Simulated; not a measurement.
# What r²SCAN and CCSD(T) cost for C7H7Br

C7H7Br (SMILES BrC1=CC2C=CC1C2) has 15 atoms, and is taken here as neutral and with spin multiplicity 1. A run at the CCSD(T)/def2-SVP level (165 basis functions) needed 87 s, on 4 threads of an Arm Neoverse V1.

Neighbour distances: C–Br 1.86 Å, C–C 1.34 to 1.55 Å, C–H 1.09 to 1.10 Å. Single points, computed with an electronic-structure code. Each one ran with 4 threads of an Arm Neoverse V1.

| Method | Basis | Energy (hartree) | Correlation energy (hartree) | Wall time | Notes |
| --- | --- | --- | --- | --- | --- |
| MP2 | def2-TZVPP (363 functions) | −2842.99084 | −1.41135 | 19 s | 16 frozen orbitals |
| CCSD(T) | def2-SVP (165 functions) | −2842.23787 | −1.26635 | 87 s | 16 frozen orbitals |

No ratio is drawn from the two times, since the runs differ in settings.

Another geometry was used too. Neighbour distances: C–Br 1.88 Å, C–C 1.32 to 1.54 Å, C–H 1.07 to 1.09 Å. Single point, run with an electronic-structure code. Settings: def2-SVP (165 functions); no search from other starts. r²SCAN-D4 took 3.6 s on 4 threads of an Arm Neoverse V1. Result: energy −2844.36146 hartree.

The CCSD(T)/def2-SVP run was launched with `dft run input.yaml --threads 4 --pin off --max-ram 7830MiB --events-out events.jsonl --progress --plain --runs-dir runs`.

Each time is the wall time of a single run on a shared host, where other jobs can slow it. The program was a development build of December 2026, and later builds may differ in speed. Unless noted, its times include a search for a lower state from other starts. The results hold for the settings shown, and need not be converged.
